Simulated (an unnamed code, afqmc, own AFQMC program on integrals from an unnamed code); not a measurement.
# Timings for N2H: PBE, CCSD(T) and more

N2H has 3 atoms, and is taken here with a charge of −1 and with spin multiplicity 1. A run at the CCSD(T)/def2-QZVPPD level (159 basis functions) needed 9.5 s in the unnamed code, on one NVIDIA H100 GPU and 1 thread of an AMD EPYC 7R13 (Zen 3).

Neighbour distances: N–N 1.16 Å, N–H 1.06 Å. Single points, computed with the unnamed code.

| Method | Basis | Energy (hartree) | Correlation energy (hartree) | Wall time | Hardware | Notes |
| --- | --- | --- | --- | --- | --- | --- |
| PBE | def2-TZVPD (83 functions) | −109.93100 | – | 4.5 s | 1 thread, AMD EPYC 7R13 (Zen 3) | unrestricted |
| r²SCAN | def2-TZVPD (83 functions) | −109.98759 | – | 16 s | 1 thread, AMD EPYC 7R13 (Zen 3) | unrestricted |
| HF | aug-cc-pVDZ (55 functions) | −109.41230 | – | 8.0 s | 1 × NVIDIA H100 + 1 thread, AMD EPYC 7R13 (Zen 3) | unrestricted |
| B3LYP | def2-TZVPD (83 functions) | −110.05555 | – | 2.2 s | 1 thread, AMD EPYC 7R13 (Zen 3) | unrestricted |
| PBE0 | def2-TZVPD (83 functions) | −109.92091 | – | 2.1 s | 1 thread, AMD EPYC 7R13 (Zen 3) | unrestricted |
| ωB97M-V | def2-TZVPD (83 functions) | −110.01460 | – | 7.5 s | 1 thread, AMD EPYC 7R13 (Zen 3) | unrestricted |
| B2PLYP | def2-TZVPD (83 functions) | −109.96607 | – | 5.0 s | 1 thread, AMD EPYC 7R13 (Zen 3) | 2 frozen orbitals; unrestricted |
| CCSD(T) | def2-TZVPPD (91 functions) | −109.83825 | −0.43976 | 7.5 s | 1 × NVIDIA H100 + 1 thread, AMD EPYC 7R13 (Zen 3) | 2 frozen orbitals |
| CCSD(T) | def2-QZVPPD (159 functions) | −109.87034 | −0.46524 | 9.5 s | 1 × NVIDIA H100 + 1 thread, AMD EPYC 7R13 (Zen 3) | 2 frozen orbitals |

No ratio to PBE/def2-TZVPD is drawn for the higher levels, because of different hardware or settings or searches for a lower state. The highest filled level lies above zero in at least one run, where the extra charge is then held only by the finite basis. ⟨S²⟩ of the unrestricted determinant reaches 1.09, against 0.00 for a pure spin state.

The geometry is the same as above. Single point, run with afqmc (an in-house AFQMC program). Settings: aug-cc-pVDZ (55 functions); unrestricted; 12 correlated electrons; integrals made beforehand; AFQMC/CISD (phaseless, with the CISD trial state; statistical error 0.37 millihartree) on one NVIDIA H100 GPU and 2 threads of an AMD EPYC 7R13 (Zen 3). Result: energy −109.76190 hartree.

The CCSD(T)/def2-QZVPPD run was launched with `dft run in.yaml --threads 1 --pin off --events-out ev --progress --plain --max-ram 24576MiB --backend cuda --devices 0, --max-vram 18GiB`.

Each time is the wall time of a single run on a host shared with other jobs, which makes it rough. Other jobs may have used the GPU too. The unnamed code was a development build of December 2026, and later builds may differ in speed. Unless noted, its times include a search for a lower state from other starts. Results belong to these settings; their convergence is not shown here.
